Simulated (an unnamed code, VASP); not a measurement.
# Ga2PN at 3 levels of theory: results, times and hardware

The system is a crystal of composition Ga2PN. A run at the HSE06 level (4 atoms, 4×4×2 k mesh) took 22 min in VASP, with 1 MPI rank on an Intel Xeon Platinum 8259CL (Cascade Lake).

Cell: 4 atoms, space group P4/mmm, edges of 3.352, 3.352 and 4.733 Å, angles of 90°, 13.29 Å³ per atom. Single points with forces and stress, computed with VASP 6.6.1. Settings: plane waves to 520 eV with PAW (Ga_d, N, P); no spin polarisation.

| Method | k mesh | Gap (eV) | Pressure (GPa) | Wall time | Hardware |
| --- | --- | --- | --- | --- | --- |
| PBE | 8×8×6 | none | 4.5 | 46 s | 1 MPI rank, Intel Xeon 6975P-C (Granite Rapids) |
| r²SCAN | 8×8×6 | none | 0.1 | 3.0 min | 1 MPI rank, Intel Xeon 6975P-C (Granite Rapids) |
| HSE06 | 4×4×2 | none | 0.3 | 22 min | 1 MPI rank, Intel Xeon Platinum 8259CL (Cascade Lake) |

No ratio to PBE is drawn for r²SCAN or HSE06, because of different hardware or settings or possibly different loads on the hosts. The times of r²SCAN and HSE06 include a first step with PBE, which took 38 s and 18 s.

Starting cell: 4 atoms, space group P4/mmm, edges of 3.388, 3.388 and 4.791 Å, angles of 90°, 13.75 Å³ per atom. Relaxation of cell and atoms, run with the unnamed code. Further output: fields on a grid. Settings: plane waves to 500 eV with PAW; an 8×8×6 k mesh; no spin polarisation; r²SCAN. Result: relaxed volume 13.29 Å³/atom, no gap.

Each step of the HSE06 run was launched with `mpirun -np 1 vasp_std > vasp.out`.

Each time is the wall time of a single run on a host shared with other jobs, which makes it rough. The 4×4×2 mesh is coarse, and a denser one would cost more. Results belong to these settings; their convergence is not shown here.
